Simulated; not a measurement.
# Zr30SiO64: results and run times by method

The system is a supercell of composition Zr30SiO64 with a charge of −4 per cell. A run at the HSE06 level (95 atoms, 1×1×1 k mesh) finished in 1.9 min, on 8 threads of an Intel Xeon 6975P-C (Granite Rapids). Every run below took under five minutes.

Cell: 95 atoms, edges of 10.241, 10.241 and 10.568 Å, angles of 90°, 11.67 Å³ per atom. Single points with forces, run with an electronic-structure code. Settings: no spin polarisation. Each run used 8 threads of an Intel Xeon 6975P-C (Granite Rapids).
- PBE (plane waves to 420 eV with PAW (an earlier set); 1×1×1 shifted mesh): 11 s; gap 4.03 eV, largest force 0.046 eV/Å
- r²SCAN (plane waves to 500 eV with PAW (an earlier set); 1×1×1 mesh): 11 s; gap 4.39 eV, largest force 0.429 eV/Å
- HSE06 (plane waves to 420 eV with PAW (an earlier set); 1×1×1 mesh): 1.9 min; gap 5.51 eV, largest force 0.498 eV/Å

No ratio to PBE is drawn for r²SCAN or HSE06, since the runs differ in settings.

The HSE06 run was launched with `dft run input.yaml --threads 8 --pin off --max-ram 19783MiB --backend cpu --events-out ev --progress --plain --runs-dir out`.

Times are wall-clock times, each measured once on a host shared with other jobs, which makes it rough. The times of the program are those of a development build of December 2026. Gaps lie between the cell's highest filled and lowest empty level on the k mesh. Results belong to these settings; their convergence is not shown here.
